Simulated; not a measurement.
# What r²SCAN and CCSD(T) cost for C2H4F3LiSi

C2H4F3LiSi has 11 atoms, and is taken here as neutral and with spin multiplicity 1. A run at the CCSD(T)/def2-SVP level (117 basis functions) finished in 25 s, on 2 threads of an Arm Neoverse V1. Every run below took under a minute.

Neighbour distances include: Si–F 1.61 to 1.67 Å, Si–C 1.81 Å, Li–Si 2.81 Å, C–C 1.55 Å. Single points, run with an electronic-structure code. Hardware for each run: 2 threads of an Arm Neoverse V1.
- MP2 (def2-TZVPP, 272 functions; 10 frozen orbitals): 8.7 s; energy −674.39911 hartree, correlation energy −1.25806 hartree
- CCSD(T) (def2-SVP, 117 functions; 10 frozen orbitals): 25 s; energy −673.54685 hartree, correlation energy −0.99632 hartree

No cost ratio is given, since the runs differ in settings.

Another geometry was used too. Neighbour distances include: Si–F 1.59 to 1.63 Å, Si–C 1.86 Å, Li–Si 2.73 Å, C–C 1.56 Å. Single point, computed with an electronic-structure code. Settings: def2-SVP (117 functions); no search from other starts. r²SCAN-D4 took 3.6 s on 2 threads of an Arm Neoverse V1. Result: energy −674.74668 hartree.

The CCSD(T)/def2-SVP run was launched with `dft run input.yaml --threads 2 --pin off --max-ram 4350MiB --events-out events.jsonl --progress --plain --runs-dir runs`.

Each time is the wall time of a single run on a shared host, where other jobs can slow it. The program was a development build of December 2026, and later builds may differ in speed. Unless noted, its times include a search for a lower state from other starts. The results hold for the settings shown, and need not be converged.
